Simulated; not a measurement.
BSi2NH6Cl at 11 levels of theory: results, times and hardware

BSi2NH6Cl (SMILES BN([SiH2])[SiH2]Cl) has 11 atoms, and is taken here as neutral and with spin multiplicity 2. A run at the CCSD(T)/def2-TZVPP level (272 basis functions) needed 16 s, on one NVIDIA H100 GPU and 2 threads of an AMD EPYC 7R13 (Zen 3). Every run below took under a minute.

Neighbour distances include: Si–Cl 2.05 Å, Si–N 1.74 to 1.76 Å, B–N 1.42 Å, Si–H 1.48 to 1.49 Å. Single points, computed with an electronic-structure code. Settings: unrestricted. Hardware for each run: one NVIDIA H100 GPU and 2 threads of an AMD EPYC 7R13 (Zen 3).

Method      Basis                       Energy (hartree)  Correlation energy (hartree)  Dipole (D)  Wall time  Notes
LDA         def2-TZVPP (272 functions)  −1117.94199       –                             –           7.5 s
BLYP-D4     def2-TZVPP (272 functions)  −1122.50210       –                             –           13 s
B97M-V      def2-TZVPP (272 functions)  −1122.26056       –                             –           12 s
r²SCAN-D4   def2-TZVPP (272 functions)  −1122.39899       –                             1.07        11 s       also forces
HSE06-D4    def2-TZVPP (272 functions)  −1122.00972       –                             –           11 s
PBE0-D4     def2-TZVPP (272 functions)  −1122.03629       –                             –           9.0 s
r²SCANh-D4  def2-TZVPP (272 functions)  −1122.39246       –                             –           16 s
PBE-QIDH    def2-TZVPP (272 functions)  −1121.76478       –                             –           12 s       17 frozen orbitals
MP2         def2-QZVPP (504 functions)  −1120.96642       −0.77880                      –           14 s       17 frozen orbitals
RPA@PBE     def2-TZVPP (272 functions)  −1121.36303       −1.27910                      –           19 s       17 frozen orbitals
CCSD(T)     def2-TZVPP (272 functions)  −1120.96755       −0.81523                      –           16 s       17 frozen orbitals

No ratio to LDA/def2-TZVPP is drawn for the higher levels, because of different settings or searches for a lower state. A busy host probably lengthened these runs.

The CCSD(T)/def2-TZVPP run was launched with:
    dft run in.yaml --threads 2 --pin off --events-out ev --progress --plain --max-ram 32768MiB --backend cuda --devices 0, --max-vram 18GiB

Times are wall-clock times, each measured once on a host shared with other jobs, which makes it rough. Other jobs may have used the GPU too. The times of the program are those of a development build of December 2026. Unless noted, its times include a search for a lower state from other starts. Results belong to these settings; their convergence is not shown here.
